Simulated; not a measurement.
# GeBr2F2 at 11 levels of theory: results, times and hardware

GeBr2F2 (SMILES [F][Ge]([F])([Br])[Br]) has 5 atoms, and is taken here as neutral and with spin multiplicity 1. A run at the CCSD(T)/def2-TZVPP level (206 basis functions) took 4.3 min, on 4 threads of an Arm Neoverse V1. Every run below took under five minutes.

Neighbour distances: Ge–Br 2.25 Å, Ge–F 1.71 Å. Single points, run with an electronic-structure code. Each one ran with 4 threads of an Arm Neoverse V1.

| Method | Basis | Energy (hartree) | Correlation energy (hartree) | HOMO–LUMO gap (eV) | Dipole (D) | Wall time | Notes |
| --- | --- | --- | --- | --- | --- | --- | --- |
| BLYP-D4 | def2-TZVPP (206 functions) | −7425.36821 | – | 4.56 | – | 2.3 s |  |
| revPBE-D4 | def2-TZVPP (206 functions) | −7424.59882 | – | 4.77 | – | 2.3 s |  |
| B97M-V | def2-TZVPP (206 functions) | −7423.87750 | – | 5.51 | – | 9.5 s |  |
| r²SCAN-D4 | def2-TZVPP (206 functions) | −7425.14919 | – | 5.29 | 1.50 | 6.0 s | also forces |
| HSE06-D4 | def2-TZVPP (206 functions) | −7424.22431 | – | 6.22 | – | 4.8 s |  |
| PBE0-D4 | def2-TZVPP (206 functions) | −7424.22228 | – | 6.99 | – | 4.6 s |  |
| r²SCAN0-D4 | def2-TZVPP (206 functions) | −7425.09929 | – | 7.36 | – | 8.0 s |  |
| B2PLYP | def2-TZVPP (206 functions) | −7424.02924 | – | – | – | 7.5 s | 29 frozen orbitals |
| MP2 | def2-QZVPP (381 functions) | −7421.72773 | −2.23184 | – | – | 24 s | 29 frozen orbitals |
| RPA@PBE | def2-TZVPP (206 functions) | −7421.14100 | −1.88646 | – | – | 5.5 s | 29 frozen orbitals |
| CCSD(T) | def2-TZVPP (206 functions) | −7420.67356 | −1.32817 | – | – | 4.3 min | 29 frozen orbitals |

With matching settings and hardware, B2PLYP/def2-TZVPP took about 3.3 times as long as BLYP-D4/def2-TZVPP, RPA@PBE/def2-TZVPP about 2.4 times and CCSD(T)/def2-TZVPP about 110 times. No ratio to BLYP-D4/def2-TZVPP is drawn for r²SCAN-D4/def2-TZVPP or MP2/def2-QZVPP, since the runs differ in settings.

The CCSD(T)/def2-TZVPP run was launched with `dft run in.yaml --threads 4 --pin off --events-out ev --progress --plain --max-ram 10444MiB`.

Each time is the wall time of a single run on a host shared with other jobs, which makes it rough. The times of the program are those of a development build of December 2026. Unless noted, its times include a search for a lower state from other starts. Results belong to these settings; their convergence is not shown here.
